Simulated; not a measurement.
# What PBE and PBE0 cost for Cd4

Cd4 has 4 atoms, and is taken here with a charge of −1 and with spin multiplicity 2. A run at the PBE0/def2-TZVPD level (160 basis functions) took 8.5 s, on 4 threads of an Arm Neoverse V1, building on an earlier run. Every run below took under a minute.

Neighbour distances: Cd–Cd 3.50 Å. Single points, computed with an electronic-structure code. Settings: def2-TZVPD (160 functions); unrestricted; no search from other starts; core potential; started from an earlier run. Each run used 4 threads of an Arm Neoverse V1.

| Method | Energy (hartree) | Wall time |
| --- | --- | --- |
| PBE | −671.19217 | 4.1 s |
| r²SCAN | −671.38803 | 12 s |
| PBE0 | −671.13440 | 8.5 s |

No ratio to PBE is drawn for r²SCAN or PBE0, because of a start from an earlier run. The highest filled level lies above zero in at least one run, where the extra charge is then held only by the finite basis.

The PBE0 run was launched with `dft run in.yaml --threads 4 --pin off --events-out ev --progress --plain --max-ram 3916MiB`.

Times are wall-clock times, each measured once on a host shared with other jobs, which makes it rough. The program was a development build of December 2026, and later builds may differ in speed. Results belong to these settings; their convergence is not shown here.
